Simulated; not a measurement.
Timings for C2H9BSSi: BLYP, CCSD(T) and more

C2H9BSSi has 14 atoms, and is taken here as neutral and with spin multiplicity 1. A run at the CCSD(T)/def2-TZVPP level (303 basis functions) finished in 16 min, on 4 threads of an Arm Neoverse V2.

Neighbour distances include: Si–S 2.26 Å, B–S 2.12 Å, Si–C 1.87 Å, B–Si 1.96 Å. Single points, run with an electronic-structure code. Hardware for each run: 4 threads of an Arm Neoverse V2.

Method        Basis                       Energy (hartree)  Correlation energy (hartree)  HOMO–LUMO gap (eV)  Dipole (D)  Wall time  Notes
BLYP-D4       def2-TZVPP (303 functions)  −794.18900        –                             4.54                –           3.5 s
revPBE-D4     def2-TZVPP (303 functions)  −794.11636        –                             4.57                –           3.3 s
B97M-V        def2-TZVPP (303 functions)  −794.08806        –                             5.01                –           14 s
r²SCAN-D4     def2-TZVPP (303 functions)  −794.12657        –                             5.01                2.38        8.0 s      also forces
CAM-B3LYP-D4  def2-TZVPP (303 functions)  −794.19730        –                             8.70                –           6.0 s
HSE06-D4      def2-TZVPP (303 functions)  −793.83600        –                             5.68                –           5.5 s
PBE0-D4       def2-TZVPP (303 functions)  −793.85816        –                             6.44                –           4.9 s
B2PLYP        def2-TZVPP (303 functions)  −793.88371        –                             –                   –           9.0 s      13 frozen orbitals
MP2           def2-QZVPP (581 functions)  −793.04914        −0.83353                      –                   –           37 s       13 frozen orbitals
RPA@PBE       def2-TZVPP (303 functions)  −793.50056        −1.36758                      –                   –           7.0 s      13 frozen orbitals
CCSD(T)       def2-TZVPP (303 functions)  −793.07297        −0.88221                      –                   –           16 min     13 frozen orbitals

On like hardware and at like settings, B2PLYP/def2-TZVPP took about 2.6 times as long as BLYP-D4/def2-TZVPP, RPA@PBE/def2-TZVPP about 2.0 times and CCSD(T)/def2-TZVPP about 270 times. No ratio to BLYP-D4/def2-TZVPP is drawn for r²SCAN-D4/def2-TZVPP or MP2/def2-QZVPP, since the runs differ in settings.

The CCSD(T)/def2-TZVPP run was launched with:
    dft run in.yaml --threads 4 --pin off --events-out ev --progress --plain --max-ram 10444MiB

Times are wall-clock times, each measured once on a host shared with other jobs, which makes it rough. The program was a development build of December 2026, and later builds may differ in speed. Unless noted, its times include a search for a lower state from other starts. The results hold for the settings shown, and need not be converged.
